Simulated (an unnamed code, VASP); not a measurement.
The cost of calculations on Li2MgSiS4

The system is a crystal of composition Li2MgSiS4. A relaxation of cell and atoms at the r²SCAN+rVV10 level (8 atoms, 6×6×6 k mesh) finished in 43 s in the unnamed code, on 4 threads of an Arm Neoverse V2.

Starting cell: 8 atoms, space group I-4, edges of 6.492 Å, angles of 129.2°, 129.2° and 74.7°, 20.02 Å³ per atom. Relaxation of cell and atoms, run with the unnamed code. Settings: plane waves to 500 eV with PAW; a 6×6×6 k mesh; no spin polarisation. r²SCAN+rVV10 took 43 s on 4 threads of an Arm Neoverse V2. Result: relaxed volume 20.03 Å³/atom, gap 3.80 eV.

The cell is the same as at the start above. Single point with forces, stress and fields on a grid, computed with VASP 6.6.1. Settings: plane waves to 750 eV with PAW (Li_sv, Mg, S, Si); a 6×6×6 k mesh; no spin polarisation; PBEsol, with 1 MPI rank on an AMD EPYC (Zen 5). Result: gap 3.32 eV, pressure −0.1 GPa, largest force 0.010 eV/Å.

The r²SCAN+rVV10 run was launched with:
    dft run input.yaml --threads 4 --pin off --max-ram 4608MiB --backend cpu --events-out ev --progress --plain --runs-dir out

Times are wall-clock times, each measured once on a host shared with other jobs, which makes it rough. The times of the unnamed code are those of a development build of December 2026. Gaps are read on the k mesh, which can miss the band edges. The results hold for the settings shown, and need not be converged.
